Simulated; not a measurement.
# The cost of calculations on ZrS2

ZrS2 has 3 atoms, and is taken here with a charge of +1 and with spin multiplicity 2. A run at the CCSD(T)/def2-TZVPP level (140 basis functions) took 10 s, on 4 threads of an Arm Neoverse V2, building on an earlier run. Every run below took under a minute.

Neighbour distances: Zr–S 2.36 Å, S–S 2.09 Å. Single points, computed with an electronic-structure code. Settings: unrestricted; core potential. Each run used 4 threads of an Arm Neoverse V2.

| Method | Basis | Energy (hartree) | Correlation energy (hartree) | Wall time | Notes |
| --- | --- | --- | --- | --- | --- |
| PBE-D4 | def2-TZVP (114 functions) | −842.90791 | – | 1.8 s | no search from other starts; started from an earlier run |
| r²SCAN-D4 | def2-TZVP (114 functions) | −843.19371 | – | 5.5 s | no search from other starts; started from an earlier run |
| PBE0-D4 | def2-TZVP (114 functions) | −842.93494 | – | 7.5 s |  |
| CCSD(T) | def2-TZVPP (140 functions) | −842.10329 | −0.69746 | 10 s | 10 frozen orbitals; no search from other starts; started from an earlier run |

No ratio to PBE-D4/def2-TZVP is drawn for r²SCAN-D4/def2-TZVP, PBE0-D4/def2-TZVP or CCSD(T)/def2-TZVPP, because of different settings or a start from an earlier run.

The CCSD(T)/def2-TZVPP run was launched with `dft run in.yaml --threads 4 --pin off --events-out ev --progress --plain --max-ram 3916MiB`.

Times are wall-clock times, each measured once on a host shared with other jobs, which makes it rough. The program was a development build of December 2026, and later builds may differ in speed. Unless noted, its times include a search for a lower state from other starts. The results hold for the settings shown, and need not be converged.
